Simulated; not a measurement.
# CH7Si2 at 2 levels of theory: results, times and hardware

CH7Si2 (SMILES [CH2][SiH2].[SiH3]) has 10 atoms, and is taken here as neutral and with spin multiplicity 2. A run at the r²SCAN-D4/def2-SVP level (85 basis functions) needed 1.4 s, on 2 threads of an Intel Xeon 6975P-C (Granite Rapids). Every run below took under ten seconds.

Neighbour distances: Si–C 1.75 Å, Si–H 1.45 to 1.46 Å, C–H 1.08 Å. No bond of normal length joins CH4Si and SiH3, which come within 3.34 Å. Single points, run with an electronic-structure code. Settings: unrestricted. Each run used 2 threads of an Intel Xeon 6975P-C (Granite Rapids).

| Method | Basis | Energy (hartree) | Wall time | Notes |
| --- | --- | --- | --- | --- |
| r²SCAN-D4 | def2-SVP (85 functions) | −620.86584 | 1.4 s | no search from other starts |
| HF | STO-3G (30 functions) | −612.50550 | 0.18 s |  |

No cost ratio is given, since the runs differ in settings. ⟨S²⟩ of the unrestricted determinant reaches 1.39, against 0.75 for a pure spin state.

The r²SCAN-D4/def2-SVP run was launched with `dft run input.yaml --threads 2 --pin off --max-ram 4350MiB --events-out events.jsonl --progress --plain --runs-dir runs`.

Each time is the wall time of a single run on a shared host, where other jobs can slow it. The program was a development build of December 2026, and later builds may differ in speed. Unless noted, its times include a search for a lower state from other starts. Results belong to these settings; their convergence is not shown here.
